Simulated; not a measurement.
# How long does HSE06 take for Ga15BAs16?

The system is a supercell of composition Ga15BAs16 with a charge of −1 per cell. A run at the HSE06 level (32 atoms, 1×1×1 shifted k mesh) needed 3.0 min, on 8 threads of an Intel Xeon Platinum 8488C (Sapphire Rapids), building on an earlier run. Every run below took under five minutes.

Cell: 32 atoms, edges of 9.812 Å, angles of 109.5°, 22.72 Å³ per atom. Single points with forces, computed with an electronic-structure code. Settings: a 1×1×1 shifted k mesh; spin-polarised; total moment held. Each run used 8 threads of an Intel Xeon Platinum 8488C (Sapphire Rapids).

| Method | Basis | Gap (eV) | Largest force (eV/Å) | Net moment (μB) | Wall time | Notes |
| --- | --- | --- | --- | --- | --- | --- |
| PBE | PAW (an earlier set), 550 eV | 0.08 | 0.002 | 1.00 | 13 s |  |
| r²SCAN | PAW (an earlier set), 500 eV | 0.14 | 0.197 | 1.00 | 19 s |  |
| HSE06 | PAW (an earlier set), 420 eV | – | 0.091 | – | 3.0 min | started from an earlier run; also populations, field gradients and analysis of states |

No ratio to PBE is drawn for r²SCAN or HSE06, since the runs differ in settings. At one k point in this cell, the results of HSE06 may be off.

The HSE06 run was launched with `dft run input.yaml --threads 8 --pin off --max-ram 18841MiB --backend cpu --events-out ev --progress --plain --runs-dir out`.

Each time is the wall time of a single run on a shared host, where other jobs can slow it. The program was a development build of December 2026, and later builds may differ in speed. With spin, its times can include a search for a lower state. Gaps lie between the cell's highest filled and lowest empty level on the k mesh. The 1×1×1 mesh is coarse, and a denser one would cost more. Results belong to these settings; their convergence is not shown here.
